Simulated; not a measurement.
# How long does CCSD(T) take for Si2HBrCl?

Si2HBrCl (SMILES Cl[Si]=[SiH]Br) has 5 atoms, and is taken here as neutral and with spin multiplicity 2. A run at the CCSD(T)/def2-SVP level (91 basis functions) took 14 s, on 2 threads of an Intel Xeon 6975P-C (Granite Rapids). Every run below took under a minute.

Neighbour distances: Si–Br 2.24 Å, Si–Cl 2.12 Å, Si–Si 2.35 Å, Si–H 1.49 Å. Single points, run with an electronic-structure code. Settings: unrestricted. Hardware for each run: 2 threads of an Intel Xeon 6975P-C (Granite Rapids).

| Method | Basis | Energy (hartree) | Correlation energy (hartree) | Wall time | Notes |
| --- | --- | --- | --- | --- | --- |
| MP2 | def2-TZVPP (188 functions) | −3611.07594 | −0.65828 | 8.7 s | 24 frozen orbitals |
| CCSD(T) | def2-SVP (91 functions) | −3610.30999 | −0.57426 | 14 s | 24 frozen orbitals |

No cost ratio is given, since the runs differ in settings.

Another geometry was used too. Neighbour distances: Si–Br 2.29 Å, Si–Cl 2.10 Å, Si–Si 2.23 Å, Si–H 1.48 Å. Single point, computed with an electronic-structure code. Settings: def2-SVP (91 functions); unrestricted; no search from other starts. r²SCAN-D4 took 3.3 s on 2 threads of an Intel Xeon 6975P-C (Granite Rapids). Result: energy −3613.22480 hartree.

The CCSD(T)/def2-SVP run was launched with `dft run input.yaml --threads 2 --pin off --max-ram 4350MiB --events-out events.jsonl --progress --plain --runs-dir runs`.

Times are wall-clock times, each measured once on a shared host, where other jobs can slow it. The times of the program are those of a development build of December 2026. Unless noted, its times include a search for a lower state from other starts. The results hold for the settings shown, and need not be converged.
